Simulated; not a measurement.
# Timings for C4H8AlN: HF and r²SCAN

C4H8AlN (SMILES C#C[CH](N)[AlH][CH3]) has 14 atoms, and is taken here as neutral and with spin multiplicity 1. A run at the r²SCAN-D4/def2-SVP level (128 basis functions) took 2.2 s, on 2 threads of an Intel Xeon 6975P-C (Granite Rapids).

Neighbour distances include: Al–C 1.99 to 2.05 Å, C–N 1.48 Å, C–C 1.20 to 1.45 Å, Al–H 1.55 Å. Single points, run with an electronic-structure code. Hardware for each run: 2 threads of an Intel Xeon 6975P-C (Granite Rapids).

| Method | Basis | Energy (hartree) | HOMO–LUMO gap (eV) | Wall time | Notes |
| --- | --- | --- | --- | --- | --- |
| r²SCAN-D4 | def2-SVP (128 functions) | −453.93095 | 3.16 | 2.2 s | no search from other starts |
| HF | STO-3G (42 functions) | −446.93386 | – | 0.24 s |  |

No cost ratio is given, since the runs differ in settings.

The r²SCAN-D4/def2-SVP run was launched with `dft run input.yaml --threads 2 --pin off --max-ram 5220MiB --events-out events.jsonl --progress --plain --runs-dir runs`.

Times are wall-clock times, each measured once on a shared host, where other jobs can slow it. The program was a development build of December 2026, and later builds may differ in speed. Unless noted, its times include a search for a lower state from other starts. Results belong to these settings; their convergence is not shown here.
